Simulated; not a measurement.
What r²SCAN and CCSD(T) cost for B3N3H5SF

B3N3H5SF (SMILES FB1NBNBN1S) has 13 atoms, and is taken here as neutral and with spin multiplicity 1. A run at the CCSD(T)/def2-SVP level (141 basis functions) needed 77 s, on 2 threads of an Intel Xeon at 2.5 GHz (Skylake/Cascade Lake).

Neighbour distances include: N–S 1.75 Å, B–F 1.34 Å, B–N 1.43 to 1.45 Å, S–H 1.37 Å. Single points, run with an electronic-structure code. Hardware for each run: 2 threads of an Intel Xeon at 2.5 GHz (Skylake/Cascade Lake).

Method   Basis                       Energy (hartree)  Correlation energy (hartree)  Wall time  Notes
MP2      def2-TZVPP (329 functions)  −739.04997        −1.31299                      34 s       12 frozen orbitals
CCSD(T)  def2-SVP (141 functions)    −738.33245        −1.12782                      77 s       12 frozen orbitals

No ratio is drawn from the two times, since the runs differ in settings.

Another geometry was used too. Neighbour distances include: N–S 1.74 Å, B–F 1.35 Å, B–N 1.41 to 1.43 Å, S–H 1.34 Å. Single point, run with an electronic-structure code. Settings: def2-SVP (141 functions); no search from other starts. r²SCAN-D4 took 6.0 s on 2 threads of an Intel Xeon at 2.5 GHz (Skylake/Cascade Lake). Result: energy −739.55271 hartree, HOMO–LUMO gap 4.72 eV.

The CCSD(T)/def2-SVP run was launched with:
    dft run input.yaml --threads 2 --pin off --max-ram 5220MiB --events-out events.jsonl --progress --plain --runs-dir runs

Each time is the wall time of a single run on a host shared with other jobs, which makes it rough. The times of the program are those of a development build of December 2026. Unless noted, its times include a search for a lower state from other starts. Results belong to these settings; their convergence is not shown here.
